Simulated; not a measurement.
# How long does r²SCAN take for C5H12OSi?

C5H12OSi (SMILES C=CC[SiH2]COC) has 19 atoms, and is taken here as neutral and with spin multiplicity 1. A run at the r²SCAN-D4/def2-SVP level (162 basis functions) needed 6.0 s, on 2 threads of an AMD EPYC (Zen 3).

Neighbour distances include: Si–C 1.91 Å, C–O 1.40 to 1.41 Å, C–C 1.32 to 1.49 Å, Si–H 1.46 to 1.47 Å. Single points, computed with an electronic-structure code. Hardware for each run: 2 threads of an AMD EPYC (Zen 3).

| Method | Basis | Energy (hartree) | HOMO–LUMO gap (eV) | Wall time | Notes |
| --- | --- | --- | --- | --- | --- |
| r²SCAN-D4 | def2-SVP (162 functions) | −561.94213 | 5.68 | 6.0 s | no search from other starts |
| HF | STO-3G (51 functions) | −553.43831 | – | 1.2 s |  |

No ratio is drawn from the two times, since the runs differ in settings.

The r²SCAN-D4/def2-SVP run was launched with `dft run input.yaml --threads 2 --pin off --max-ram 5220MiB --events-out events.jsonl --progress --plain --runs-dir runs`.

Times are wall-clock times, each measured once on a host shared with other jobs, which makes it rough. The times of the program are those of a development build of December 2026. Unless noted, its times include a search for a lower state from other starts. The results hold for the settings shown, and need not be converged.
